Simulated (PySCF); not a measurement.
# What ωB97X-D and PBE0 cost for C3H12FPSi3

C3H12FPSi3 (SMILES FC1[SiH2]C[SiH2]C[SiH]1P) has 20 atoms, and is taken here as neutral and with spin multiplicity 1. A run at the PBE0/def2-SVP level (188 basis functions) took 35 s in PySCF, on 1 thread of an Intel Xeon Platinum 8488C (Sapphire Rapids). Every run below took under five minutes.

Neighbour distances include: Si–P 2.25 Å, Si–C 1.90 to 1.92 Å, C–F 1.40 Å, P–H 1.38 Å. NMR calculation, run with PySCF 2.14.0 (with in-house routines). Settings: pcSseg-1 (224 functions); density fitting; continuum solvent, acetonitrile. ωB97X-D took 2.0 min on 1 thread of an Intel Xeon Platinum 8488C (Sapphire Rapids). Result: mean C shielding 164.2 ppm, mean H shielding 29.26 ppm, HOMO–LUMO gap 11.08 eV.

A busy host probably lengthened the run of ωB97X-D.

The geometry is the same as above. Single point, computed with PySCF 2.14.0 (with in-house routines). Settings: def2-SVP (188 functions); density fitting; continuum solvent, acetonitrile. PBE0 took 35 s on 1 thread of an Intel Xeon Platinum 8488C (Sapphire Rapids). Result: energy −1429.96178 hartree, HOMO–LUMO gap 7.69 eV, dipole 2.56 D.

A busy host probably lengthened the run of PBE0.

Times are wall-clock times, each measured once on a host shared with other jobs, which makes it rough. The results hold for the settings shown, and need not be converged.
